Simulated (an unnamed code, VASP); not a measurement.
# NaSe: results and run times by method

The system is a crystal of composition NaSe. A relaxation of cell and atoms at the r²SCAN level (2 atoms, 6×6×6 k mesh) took 2.3 min in VASP, with 1 MPI rank on an Intel Xeon 6975P-C (Granite Rapids).

Starting cell: 2 atoms, space group F-43m, edges of 4.525 Å, angles of 60°, 32.77 Å³ per atom. Relaxation of cell and atoms, run with VASP 6.6.1. Settings: plane waves to 550 eV with PAW (Na_pv, Se); a 6×6×6 k mesh; no spin polarisation. r²SCAN took 2.3 min with 1 MPI rank on an Intel Xeon 6975P-C (Granite Rapids). Result: relaxed volume 34.77 Å³/atom, no gap.

The time of r²SCAN includes a first relaxation with PBE, which took 32 s.

Starting cell: 2 atoms, space group F-43m, edges of 4.649 Å, angles of 60°, 35.52 Å³ per atom. Relaxation of cell and atoms, computed with the unnamed code. Settings: plane waves to 420 eV with PAW; a 14×14×14 k mesh; no spin polarisation; PBE. Result: relaxed volume 36.27 Å³/atom, no gap.

Each step of the r²SCAN run was launched with `mpirun -np 1 vasp_std > vasp.out`.

Times are wall-clock times, each measured once on a shared host, where other jobs can slow it. The unnamed code was a development build of December 2026. Results belong to these settings; their convergence is not shown here.
